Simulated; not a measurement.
# What r²SCAN and CCSD(T) cost for C4H7B3

C4H7B3 (SMILES BC1=C(B)C=CB1) has 14 atoms, and is taken here as neutral and with spin multiplicity 1. A run at the CCSD(T)/def2-SVP level (133 basis functions) finished in 24 s, on 2 threads of an Intel Xeon Platinum 8259CL (Cascade Lake). Every run below took under a minute.

Neighbour distances: C–C 1.36 to 1.51 Å, B–C 1.50 to 1.66 Å, C–H 1.09 to 1.10 Å, B–H 1.21 Å. Single points, computed with an electronic-structure code. Each run used 2 threads of an Intel Xeon Platinum 8259CL (Cascade Lake).

| Method | Basis | Energy (hartree) | Correlation energy (hartree) | Wall time | Notes |
| --- | --- | --- | --- | --- | --- |
| MP2 | def2-TZVPP (315 functions) | −230.49362 | −0.90488 | 16 s | 7 frozen orbitals |
| CCSD(T) | def2-SVP (133 functions) | −230.19025 | −0.84878 | 24 s | 7 frozen orbitals |

No cost ratio is given, since the runs differ in settings.

Another geometry was used too. Neighbour distances: C–C 1.34 to 1.49 Å, B–C 1.51 to 1.63 Å, C–H 1.08 Å, B–H 1.17 Å. Single point, computed with an electronic-structure code. Settings: def2-SVP (133 functions); no search from other starts. r²SCAN-D4 took 2.6 s on 2 threads of an Intel Xeon Platinum 8259CL (Cascade Lake). Result: energy −230.75002 hartree, HOMO–LUMO gap 1.66 eV.

The CCSD(T)/def2-SVP run was launched with `dft run input.yaml --threads 2 --pin off --max-ram 5220MiB --events-out events.jsonl --progress --plain --runs-dir runs`.

Times are wall-clock times, each measured once on a host shared with other jobs, which makes it rough. The program was a development build of December 2026, and later builds may differ in speed. Unless noted, its times include a search for a lower state from other starts. The results hold for the settings shown, and need not be converged.
